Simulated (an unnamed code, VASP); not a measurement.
Ga3Se: results and run times by method

The system is a crystal of composition Ga3Se. A relaxation of cell and atoms at the HSE06 level (4 atoms, 4×4×4 k mesh) finished in 51 s in the unnamed code, on one NVIDIA H100 GPU and 2 threads of an AMD EPYC 7R13 (Zen 3).

Starting cell: 4 atoms, space group Pm-3m, edges of 4.432 Å, angles of 90°, 21.77 Å³ per atom. Relaxations of cell and atoms, computed with the unnamed code. Settings: no spin polarisation.

Method  Basis        k mesh  Relaxed volume (Å³/atom)  Gap (eV)  Wall time  Hardware
PBE     PAW, 420 eV  6×6×6   21.45                     none      8.4 s      2 threads, Arm Neoverse V1
PBEsol  PAW, 420 eV  6×6×6   19.95                     none      7.0 s      2 threads, Arm Neoverse V1
r²SCAN  PAW, 500 eV  6×6×6   20.83                     none      21 s       2 threads, Arm Neoverse V1
HSE06   PAW, 420 eV  4×4×4   21.33                     none      51 s       1 × NVIDIA H100 + 2 threads, AMD EPYC 7R13 (Zen 3)
PBE0    PAW, 420 eV  4×4×4   21.35                     none      60 s       1 × NVIDIA H100 + 2 threads, AMD EPYC 7R13 (Zen 3)

No ratio to PBE is drawn for r²SCAN, HSE06 or PBE0, since the runs differ in hardware or settings.

The cell is the same as at the start above. Single points, run with VASP 6.6.1. Settings: plane waves to 520 eV with PAW (Ga_d, Se); no spin polarisation.

Method  k mesh    Gap (eV)  Pressure (GPa)
LDA     10×10×10  none      −4.9
r²SCAN  10×10×10  none      −1.7
PBE0    4×4×4     none      −0.9

Each step of the PBE0 (VASP) run was launched with:
    mpirun -np 4 vasp_std > vasp.out

Each time is the wall time of a single run on a host shared with other jobs, which makes it rough. Other jobs may have used the GPU too. The unnamed code was a development build of December 2026, and later builds may differ in speed. Results belong to these settings; their convergence is not shown here.
